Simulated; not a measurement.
Rb2Pt3S4 at 2 levels of theory: results, times and hardware

The system is a crystal of composition Rb2Pt3S4. A run at the r²SCAN level (9 atoms, 6×6×6 k mesh) finished in 21 s, on 2 threads of an Intel Xeon 6975P-C (Granite Rapids). Every run below took under a minute.

Cell: 9 atoms, space group Fmmm, edges of 8.517, 7.282 and 6.329 Å, angles of 77.1°, 56.5° and 46.4°, 25.41 Å³ per atom. Single points with forces, stress and bands on a path, run with an electronic-structure code. Settings: a 6×6×6 k mesh; no spin polarisation. Hardware for each run: 2 threads of an Intel Xeon 6975P-C (Granite Rapids).

Method  Basis        Gap (eV)  Pressure (GPa)  Largest force (eV/Å)  Wall time
PBE     PAW, 420 eV  1.43      1.6             0.134                 10 s
r²SCAN  PAW, 500 eV  1.69      0.0             0.001                 21 s

No cost ratio is given, since the runs differ in settings.

The r²SCAN run was launched with:
    dft run input.yaml --threads 2 --pin off --max-ram 3686MiB --backend cpu --events-out ev --progress --plain --runs-dir out

Each time is the wall time of a single run on a host shared with other jobs, which makes it rough. The program was a development build of December 2026, and later builds may differ in speed. Gaps are read on the k mesh, which can miss the band edges. The results hold for the settings shown, and need not be converged.
